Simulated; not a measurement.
# Hg7CdTe8: results and run times by method

The system is a periodic cell of composition Hg7CdTe8. A run at the HSE06 level (64 atoms, 1×1×1 shifted k mesh) finished in 2.2 min, on one NVIDIA H100 GPU and 4 threads of an AMD EPYC 7R13 (Zen 3). Every run below took under five minutes.

Cell: 64 atoms, space group P1, edges of 13.015 Å, angles of 90°, 34.45 Å³ per atom. Single point with forces, populations, fields on a grid and analysis of states, computed with an electronic-structure code. Settings: plane waves to 420 eV with PAW; a 1×1×1 shifted k mesh; no spin polarisation; symmetry off. HSE06 took 2.2 min on one NVIDIA H100 GPU and 4 threads of an AMD EPYC 7R13 (Zen 3). Result: largest force 0.057 eV/Å.

At one k point in this cell, the results of HSE06 may be off.

Starting cell: 64 atoms, space group P1, edges of 13.015 Å, angles of 90°, 34.45 Å³ per atom. Its atoms' positions may differ from those above. Relaxation of the atoms and part of the cell, computed with an electronic-structure code. Further output: populations. Settings: plane waves to 420 eV with PAW; a 1×1×1 shifted k mesh; no spin polarisation; symmetry off. PBEsol took 16 s on one NVIDIA H100 GPU and 4 threads of an AMD EPYC 7R13 (Zen 3). Result: relaxed volume 34.45 Å³/atom, gap 0.84 eV.

The HSE06 run was launched with `dft run in.yaml --threads 4 --pin off --max-ram 61750MiB --runs-dir r --events-out ev --progress --plain --backend cuda --devices 0, --max-vram 37GiB`.

Each time is the wall time of a single run on a host shared with other jobs, which makes it rough. Other jobs may have used the GPU too. The program was a development build of December 2026, and later builds may differ in speed. Gaps are read on the k mesh, which can miss the band edges. Results belong to these settings; their convergence is not shown here.
